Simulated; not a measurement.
# How long does HSE06 take for Ga32As31?

The system is a supercell of composition Ga32As31 with a charge of +1 per cell. A run at the HSE06 level (63 atoms, 1×1×1 shifted k mesh) took 61 s, on one NVIDIA GB300 GPU and 8 threads of an Arm Neoverse V2. Every run below took under five minutes.

Cell: 63 atoms, edges of 11.320 Å, angles of 90°, 23.02 Å³ per atom. Single point with forces, populations and analysis of states, computed with an electronic-structure code. Settings: plane waves to 420 eV with PAW; a 1×1×1 shifted k mesh; no spin polarisation; symmetry off. HSE06 took 61 s on one NVIDIA GB300 GPU and 8 threads of an Arm Neoverse V2. Result: largest force 0.083 eV/Å.

At one k point in this cell, the results of HSE06 may be off.

Starting cell: 63 atoms, edges of 11.320 Å, angles of 90°, 23.02 Å³ per atom. Its atoms' positions may differ from those above. Relaxation of the atoms, computed with an electronic-structure code. Further output: populations. Settings: plane waves to 420 eV with PAW; a 1×1×1 shifted k mesh; no spin polarisation; symmetry off. PBEsol took 9.5 s on one NVIDIA GB300 GPU and 8 threads of an Arm Neoverse V2. Result: gap 1.21 eV.

The HSE06 run was launched with `dft run in.yaml --threads 8 --pin off --max-ram 118750MiB --runs-dir r --events-out ev --progress --plain --backend cuda --devices 0,`.

Each time is the wall time of a single run on a shared host, where other jobs can slow it. Other jobs may have used the GPU too. The times of the program are those of a development build of December 2026. Gaps lie between the cell's highest filled and lowest empty level on the k mesh. The results hold for the settings shown, and need not be converged.
